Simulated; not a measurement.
# Timings for CoCu2GeS4: PBE and r²SCAN

The system is a crystal of composition CoCu2GeS4. A run at the r²SCAN level (16 atoms, 3×6×6 k mesh) needed 1.8 min, on 2 threads of an AMD EPYC 9R45 (Zen 5). Every run below took under five minutes.

Cell: 16 atoms, space group I-42m, edges of 12.874, 6.437 and 6.437 Å, angles of 131.4°, 131.4° and 71.1°, 18.35 Å³ per atom. Single points with forces and stress, computed with an electronic-structure code. Settings: a 3×6×6 k mesh; no spin polarisation. Each one ran with 2 threads of an AMD EPYC 9R45 (Zen 5).
- PBE (plane waves to 420 eV with PAW (an earlier set)): 30 s; no gap, pressure −1.0 GPa, largest force 1.402 eV/Å
- r²SCAN (plane waves to 500 eV with PAW (an earlier set); also fields on a grid): 1.8 min; no gap, pressure −3.6 GPa, largest force 1.394 eV/Å

No cost ratio is given, since the runs differ in settings. The forces show that the atoms are well away from equilibrium.

The r²SCAN run was launched with `dft run input.yaml --threads 2 --pin off --max-ram 5632MiB --backend cpu --events-out ev --progress --plain --runs-dir out`.

Each time is the wall time of a single run on a shared host, where other jobs can slow it. The program was a development build of December 2026, and later builds may differ in speed. Results belong to these settings; their convergence is not shown here.
